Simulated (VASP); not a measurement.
How long does HSE06 take for Sr3Zr2TiO9?

The system is an interface cell of composition Sr3Zr2TiO9. A run at the HSE06 level (15 atoms, 4×4×1 k mesh) took 20 min in VASP, on one NVIDIA H100 GPU and 4 MPI ranks on an AMD EPYC 7R13 (Zen 3).

Cell: 15 atoms, edges of 3.891, 3.891 and 12.412 Å, angles of 90°. Single points with forces and stress, run with VASP 6.6.1. Settings: plane waves to 520 eV with PAW (O, Sr_sv, Ti_sv, Zr_sv); no spin polarisation.

Method  k mesh  Gap (eV)  Largest force (eV/Å)  Wall time  Hardware                                              Notes
PBEsol  5×5×1   1.90      0.020                 88 s       1 MPI rank, AMD EPYC (Zen 5)
HSE06   4×4×1   3.37      0.141                 20 min     1 × NVIDIA H100 + 4 MPI ranks, AMD EPYC 7R13 (Zen 3)  PRECFOCK = Fast

No ratio is drawn from the two times, since the runs differ in hardware and settings. The time of HSE06 includes a first step with PBE, which took 48 s. A busy host probably lengthened the run of HSE06.

Each step of the HSE06 run was launched with:
    mpirun -np 4 vasp_std > vasp.out

Each time is the wall time of a single run on a shared host, where other jobs can slow it. Other jobs may have used the GPU too. Gaps lie between the cell's highest filled and lowest empty level on the k mesh. Results belong to these settings; their convergence is not shown here.
